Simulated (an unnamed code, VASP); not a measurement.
# Cd4In4P4Se4 at 3 levels of theory: results, times and hardware

The system is an interface cell of composition Cd4In4P4Se4. A run at the HSE06 level (16 atoms, 4×4×1 k mesh) needed 4.6 min in the unnamed code, on 4 threads of an Intel Xeon 6975P-C (Granite Rapids).

Cell: 16 atoms, edges of 4.382, 6.196 and 16.995 Å, angles of 90°. Single points with fields on a grid, run with the unnamed code. Settings: no spin polarisation. Hardware for each run: 4 threads of an Intel Xeon 6975P-C (Granite Rapids).
- r²SCAN (plane waves to 500 eV with PAW (an earlier set); 6×4×2 mesh; also forces): 80 s; gap 0.61 eV, largest force 0.052 eV/Å
- HSE06 (plane waves to 420 eV with PAW (an earlier set); 4×4×1 mesh): 4.6 min; gap 0.98 eV

No cost ratio is given, since the runs differ in settings.

The cell is the same as above. Single points with forces and stress, computed with VASP 6.6.1. Settings: a 6×4×2 k mesh; no spin polarisation.
- PBE (plane waves to 400 eV with PAW (Cd, In_d, P, Se)): gap 0.18 eV, largest force 0.026 eV/Å
- r²SCAN (plane waves to 440 eV with PAW (Cd, In_d, P, Se)): gap 0.60 eV, largest force 0.066 eV/Å

The HSE06 run was launched with `dft run input.yaml --threads 4 --pin off --max-ram 10240MiB --backend cpu --events-out ev --progress --plain --runs-dir out`.

Times are wall-clock times, each measured once on a host shared with other jobs, which makes it rough. The times of the unnamed code are those of a development build of December 2026. Gaps lie between the cell's highest filled and lowest empty level on the k mesh. The results hold for the settings shown, and need not be converged.
